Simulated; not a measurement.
# C2H3CoN2O3 at 4 levels of theory: results, times and hardware

C2H3CoN2O3 has 11 atoms, and is taken here with a charge of +1 and with spin multiplicity 2. A run at the CCSD(T)/def2-SVP level (144 basis functions) finished in 5.0 min, on 4 threads of an Arm Neoverse V2, building on an earlier run. Every run below took under ten minutes.

Neighbour distances include: Co–N 1.61 to 2.06 Å, Co–C 1.77 Å, N–O 1.16 Å, C–O 1.15 Å. Single points, run with an electronic-structure code. Settings: unrestricted; no search from other starts. Hardware for each run: 4 threads of an Arm Neoverse V2.

| Method | Basis | Energy (hartree) | Correlation energy (hartree) | Wall time | Notes |
| --- | --- | --- | --- | --- | --- |
| PBE-D4 | def2-TZVP (280 functions) | −1795.29763 | – | 7.5 s | started from an earlier run |
| r²SCAN-D4 | def2-TZVP (280 functions) | −1795.72244 | – | 18 s | started from an earlier run |
| PBE0-D4 | def2-TZVP (280 functions) | −1795.20789 | – | 71 s |  |
| CCSD(T) | def2-SVP (144 functions) | −1793.15309 | −1.64238 | 5.0 min | 12 frozen orbitals; started from an earlier run |

No ratio to PBE-D4/def2-TZVP is drawn for r²SCAN-D4/def2-TZVP, PBE0-D4/def2-TZVP or CCSD(T)/def2-SVP, because of different settings or a start from an earlier run. ⟨S²⟩ of the unrestricted determinant reaches 2.42, against 0.75 for a pure spin state. The T1 diagnostic reaches 0.071, so coupled cluster is less dependable here than usual.

The CCSD(T)/def2-SVP run was launched with `dft run in.yaml --threads 4 --pin off --events-out ev --progress --plain --max-ram 4787MiB`.

Each time is the wall time of a single run on a shared host, where other jobs can slow it. The program was a development build of December 2026, and later builds may differ in speed. The results hold for the settings shown, and need not be converged.
